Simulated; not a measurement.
# Timings for MoSi7: PBE and r²SCAN

The system is a crystal of composition MoSi7. A run at the r²SCAN level (8 atoms, 12×12×4 k mesh) finished in 26 s, on 1 thread of an Intel Xeon Platinum 8488C (Sapphire Rapids).

Cell: 8 atoms, space group P-6m2, edges of 3.671, 3.671 and 10.990 Å, angles of 90°, 90° and 120°, 16.03 Å³ per atom. Single points with forces and stress, computed with an electronic-structure code. Settings: no spin polarisation. Each run used 1 thread of an Intel Xeon Platinum 8488C (Sapphire Rapids).

| Method | Basis | k mesh | Gap (eV) | Pressure (GPa) | Largest force (eV/Å) | Wall time |
| --- | --- | --- | --- | --- | --- | --- |
| PBE | PAW, 420 eV | 6×6×2 | none | 0.1 | 0.115 | 2.9 s |
| r²SCAN | PAW, 500 eV | 12×12×4 | none | −1.7 | 0.138 | 26 s |

No cost ratio is given, since the runs differ in settings.

The r²SCAN run was launched with `dft run input.yaml --threads 1 --pin off --max-ram 2560MiB --backend cpu --events-out ev --progress --plain --runs-dir out`.

Each time is the wall time of a single run on a shared host, where other jobs can slow it. The program was a development build of December 2026, and later builds may differ in speed. The results hold for the settings shown, and need not be converged.
